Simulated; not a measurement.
# Timings for SnSiH3OF3: HF and r²SCAN

SnSiH3OF3 (SMILES O[Si](F)(F)[SnH2][F]) has 9 atoms, and is taken here as neutral and with spin multiplicity 1. A run at the r²SCAN-D4/def2-SVP level (115 basis functions) finished in 2.8 s, on 2 threads of an Arm Neoverse V2. Every run below took under ten seconds.

Neighbour distances include: Sn–Si 2.50 Å, Sn–F 1.95 Å, Si–F 1.59 Å, Si–O 1.59 Å. Single points, run with an electronic-structure code. Each run used 2 threads of an Arm Neoverse V2.
- r²SCAN-D4 (def2-SVP, 115 functions; no search from other starts; core potential): 2.8 s; energy −880.03249 hartree, HOMO–LUMO gap 5.97 eV
- HF (STO-3G, 59 functions): 0.62 s; energy −6618.68495 hartree

No cost ratio is given, since the runs differ in settings.

The r²SCAN-D4/def2-SVP run was launched with `dft run input.yaml --threads 2 --pin off --max-ram 5220MiB --events-out events.jsonl --progress --plain --runs-dir runs`.

Each time is the wall time of a single run on a shared host, where other jobs can slow it. The times of the program are those of a development build of December 2026. Unless noted, its times include a search for a lower state from other starts. Results belong to these settings; their convergence is not shown here.
